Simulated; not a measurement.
# The cost of calculations on Ni4Si26

The system is an interface cell of composition Ni4Si26. A run at the r²SCAN level (30 atoms, 12×12×1 k mesh) finished in 49 s, on 4 threads of an AMD EPYC 7R13 (Zen 3).

Cell: 30 atoms, edges of 3.840, 3.840 and 40.176 Å, angles of 90°, 90° and 120°. Single points, computed with an electronic-structure code. Settings: a 12×12×1 k mesh; no spin polarisation. Hardware for each run: 4 threads of an AMD EPYC 7R13 (Zen 3).

| Method | Basis | Gap (eV) | Wall time | Notes |
| --- | --- | --- | --- | --- |
| LDA | PAW, 420 eV | none | 18 s |  |
| PBE | PAW, 420 eV | none | 26 s | also DOS |
| r²SCAN | PAW, 500 eV | none | 49 s | also fields on a grid |

No ratio to PBE is drawn for r²SCAN, since the runs differ in settings.

The r²SCAN run was launched with `dft run input.yaml --threads 4 --pin off --max-ram 11776MiB --backend cpu --events-out ev --progress --plain --runs-dir out`.

Each time is the wall time of a single run on a shared host, where other jobs can slow it. The program was a development build of December 2026, and later builds may differ in speed. Results belong to these settings; their convergence is not shown here.
